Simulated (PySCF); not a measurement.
C4H6Rb at 3 levels of theory: results, times and hardware

C4H6Rb has 11 atoms, and is taken here with a charge of +1 and with spin multiplicity 1. A run at the PBE0-D3(BJ)/def2-TZVP level (193 basis functions) finished in 7.3 s in PySCF, on 1 thread of an Arm Neoverse V1. Every run below took under a minute.

Neighbour distances: Rb–C 3.22 Å, C–C 1.22 to 1.46 Å, C–H 1.10 Å. Single points, computed with PySCF 2.14.0 (with in-house routines). Settings: def2-TZVP (193 functions); density fitting; core potential. Each one ran with 1 thread of an Arm Neoverse V1.

Method       Energy (hartree)  HOMO–LUMO gap (eV)  Wall time
LDA          −178.40882        4.63                13 s
M06-L        −179.96975        5.29                27 s
PBE0-D3(BJ)  −179.78700        6.34                7.3 s

On like hardware and at like settings, PBE0-D3(BJ) took about 0.55 times as long as LDA. A ratio under one can come from fewer iterations or a quieter host. No ratio to LDA is drawn for M06-L, since the runs differ in settings.

Each time is the wall time of a single run on a host shared with other jobs, which makes it rough. Results belong to these settings; their convergence is not shown here.
